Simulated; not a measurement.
What r²SCAN and CCSD(T) cost for SnSiHClF

SnSiHClF (SMILES F[SiH-](Cl)=[Sn]) has 5 atoms, and is taken here with a charge of −1 and with spin multiplicity 3, which need not be its ground state. A run at the CCSD(T)/def2-SVPD level (114 basis functions) finished in 24 s, on 2 threads of an Intel Xeon 6975P-C (Granite Rapids).

Neighbour distances: Sn–Si 2.64 Å, Si–Cl 2.20 Å, Si–F 1.69 Å, Si–H 1.51 Å. Single points, run with an electronic-structure code. Settings: unrestricted; core potential. Each one ran with 2 threads of an Intel Xeon 6975P-C (Granite Rapids).

Method   Basis                        Energy (hartree)  Correlation energy (hartree)  Wall time  Notes
PBE0     def2-TZVPD (194 functions)   −1064.31467       –                             5.4 s      also forces
MP2      def2-TZVPPD (212 functions)  −1062.89818       −0.85610                      5.4 s      15 frozen orbitals
CCSD(T)  def2-SVPD (114 functions)    −1062.23862       −0.57681                      24 s       15 frozen orbitals

No ratio to PBE0/def2-TZVPD is drawn for MP2/def2-TZVPPD or CCSD(T)/def2-SVPD, since the runs differ in settings.

Another geometry was used too. Neighbour distances: Sn–Si 2.46 Å, Si–Cl 2.20 Å, Si–F 1.66 Å, Si–H 1.48 Å. Single point, computed with an electronic-structure code. Settings: def2-SVPD (114 functions); unrestricted; no search from other starts; core potential. r²SCAN-D4 took 1.9 s on 2 threads of an Intel Xeon 6975P-C (Granite Rapids). Result: energy −1064.28138 hartree.

The CCSD(T)/def2-SVPD run was launched with:
    dft run input.yaml --threads 2 --pin off --max-ram 4350MiB --events-out events.jsonl --progress --plain --runs-dir runs

Times are wall-clock times, each measured once on a shared host, where other jobs can slow it. The times of the program are those of a development build of December 2026. Unless noted, its times include a search for a lower state from other starts. Results belong to these settings; their convergence is not shown here.
